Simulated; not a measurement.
# AlN2H5Cl2 at 2 levels of theory: results, times and hardware

AlN2H5Cl2 has 10 atoms, and is taken here as neutral and with spin multiplicity 1. A geometry optimisation at the B3LYP-D4/def2-SVP level (107 basis functions) needed 35 s, on 2 threads of an Arm Neoverse V2. Every run below took under a minute.

Neighbour distances at the start: Al–Cl 2.10 to 2.20 Å, Al–N 1.76 Å, N–H 1.02 to 1.04 Å. No bond of normal length joins AlNH2Cl2 and NH3, which come within 2.58 Å. Geometry optimisation, computed with an electronic-structure code. Settings: def2-SVP (107 functions). B3LYP-D4 took 35 s on 2 threads of an Arm Neoverse V2. Result: energy −1275.18657 hartree, dipole 5.54 D.

Neighbour distances at the start: Al–Cl 2.09 to 2.20 Å, Al–N 1.75 Å, N–H 1.01 to 1.04 Å. No bond of normal length joins AlNH2Cl2 and NH3, which come within 2.58 Å. Geometry optimisation, computed with an electronic-structure code. Settings: def2-SVP (107 functions). PBE0-D4 took 31 s on 2 threads of an Arm Neoverse V1. Result: energy −1274.59000 hartree, dipole 5.58 D.

The B3LYP-D4 run was launched with `dft run input.yaml --threads 2 --pin off --max-ram 3072MiB --backend cpu --events-out ev --progress --plain --runs-dir out`.

Times are wall-clock times, each measured once on a host shared with other jobs, which makes it rough. The times of the program are those of a development build of December 2026. Unless noted, its times include a search for a lower state from other starts. The results hold for the settings shown, and need not be converged.
